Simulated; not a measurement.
# The cost of calculations on C2H5FGaN

C2H5FGaN (SMILES C=[C](N)[GaH][F]) has 10 atoms, and is taken here as neutral and with spin multiplicity 1. A run at the CCSD(T)/def2-TZVPP level (242 basis functions) needed 3.1 min, on 4 threads of an Arm Neoverse V2. Every run below took under five minutes.

Neighbour distances include: Ga–F 1.77 Å, Ga–C 1.94 Å, C–N 1.37 Å, C–C 1.34 Å. Single points, computed with an electronic-structure code. Each one ran with 4 threads of an Arm Neoverse V2.

| Method | Basis | Energy (hartree) | Correlation energy (hartree) | HOMO–LUMO gap (eV) | Dipole (D) | Wall time | Notes |
| --- | --- | --- | --- | --- | --- | --- | --- |
| LDA | def2-TZVPP (242 functions) | −2153.94398 | – | 2.95 | – | 1.2 s |  |
| revPBE-D4 | def2-TZVPP (242 functions) | −2158.59676 | – | 3.08 | – | 1.7 s |  |
| B97M-V | def2-TZVPP (242 functions) | −2158.37591 | – | 3.32 | – | 8.0 s |  |
| r²SCAN-D4 | def2-TZVPP (242 functions) | −2158.66122 | – | 3.42 | 1.82 | 4.2 s | also forces |
| CAM-B3LYP-D4 | def2-TZVPP (242 functions) | −2158.82382 | – | 7.11 | – | 3.2 s |  |
| HSE06-D4 | def2-TZVPP (242 functions) | −2158.27254 | – | 4.16 | – | 3.1 s |  |
| PBE0-D4 | def2-TZVPP (242 functions) | −2158.28494 | – | 4.93 | – | 2.7 s |  |
| PBE-QIDH | def2-TZVPP (242 functions) | −2157.90935 | – | – | – | 5.5 s | 13 frozen orbitals |
| MP2 | def2-QZVPP (467 functions) | −2157.27246 | −1.32131 | – | – | 21 s | 13 frozen orbitals |
| RPA@PBE | def2-TZVPP (242 functions) | −2157.40890 | −1.58575 | – | – | 5.5 s | 13 frozen orbitals |
| CCSD(T) | def2-TZVPP (242 functions) | −2156.97209 | −1.07242 | – | – | 3.1 min | 13 frozen orbitals |

At the same numerical settings on the same kind of machine, PBE-QIDH/def2-TZVPP took about 4.6 times as long as LDA/def2-TZVPP, RPA@PBE/def2-TZVPP about 4.6 times and CCSD(T)/def2-TZVPP about 150 times. No ratio to LDA/def2-TZVPP is drawn for r²SCAN-D4/def2-TZVPP or MP2/def2-QZVPP, since the runs differ in settings.

The CCSD(T)/def2-TZVPP run was launched with `dft run in.yaml --threads 4 --pin off --events-out ev --progress --plain --max-ram 10444MiB`.

Times are wall-clock times, each measured once on a shared host, where other jobs can slow it. The times of the program are those of a development build of December 2026. Unless noted, its times include a search for a lower state from other starts. Results belong to these settings; their convergence is not shown here.
